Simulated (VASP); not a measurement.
# The cost of calculations on RaOs

The system is a crystal of composition RaOs. A run at the r²SCAN level (2 atoms, 8×8×8 k mesh) finished in 2.2 min in VASP, with 1 MPI rank on an Intel Xeon. Every run below took under five minutes.

Cell: 2 atoms, space group Pm-3m, edges of 3.992 Å, angles of 90°, 31.82 Å³ per atom. Single points, computed with VASP 6.6.1. Settings: no spin polarisation. Each one ran with 1 MPI rank on an Intel Xeon.
- PBE (plane waves to 600 eV with PAW (Os, Ra_sv); 6×6×6 mesh): 17 s; no gap, pressure −4.2 GPa
- r²SCAN (plane waves to 660 eV with PAW (Os, Ra_sv); 8×8×8 mesh): 2.2 min; no gap, pressure −4.3 GPa

No cost ratio is given, since the runs differ in settings. The time of r²SCAN includes a first step with PBE, which took 38 s.

Each step of the r²SCAN run was launched with `mpirun -np 1 vasp_std > vasp.out`.

Times are wall-clock times, each measured once on a host shared with other jobs, which makes it rough. Results belong to these settings; their convergence is not shown here.
